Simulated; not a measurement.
# Timings for C6H17NSi: PBE, PBE0 and more

C6H17NSi has 25 atoms, and is taken here with a charge of +1 and with spin multiplicity 2. A run at the PBE0-D4/def2-TZVP level (356 basis functions) took 57 s, on 4 threads of an Intel Xeon at 2.5 GHz.

Neighbour distances include: Si–N 1.77 Å, Si–C 1.89 to 1.90 Å, C–N 1.45 to 1.46 Å, C–C 1.54 Å. Single points, run with an electronic-structure code. Settings: def2-TZVP (356 functions); unrestricted; no search from other starts. Each one ran with 4 threads of an Intel Xeon at 2.5 GHz.

| Method | Energy (hartree) | Wall time | Notes |
| --- | --- | --- | --- |
| PBE-D4 | −582.46319 | 20 s | started from an earlier run |
| LC-ωPBE | −582.73123 | 30 s | started from an earlier run |
| PBE0-D4 | −582.53656 | 57 s |  |

No ratio to PBE-D4 is drawn for LC-ωPBE or PBE0-D4, because of different settings or a start from an earlier run.

The PBE0-D4 run was launched with `dft run in.yaml --threads 4 --pin off --events-out ev --progress --plain --max-ram 4787MiB`.

Times are wall-clock times, each measured once on a shared host, where other jobs can slow it. The program was a development build of December 2026, and later builds may differ in speed. The results hold for the settings shown, and need not be converged.
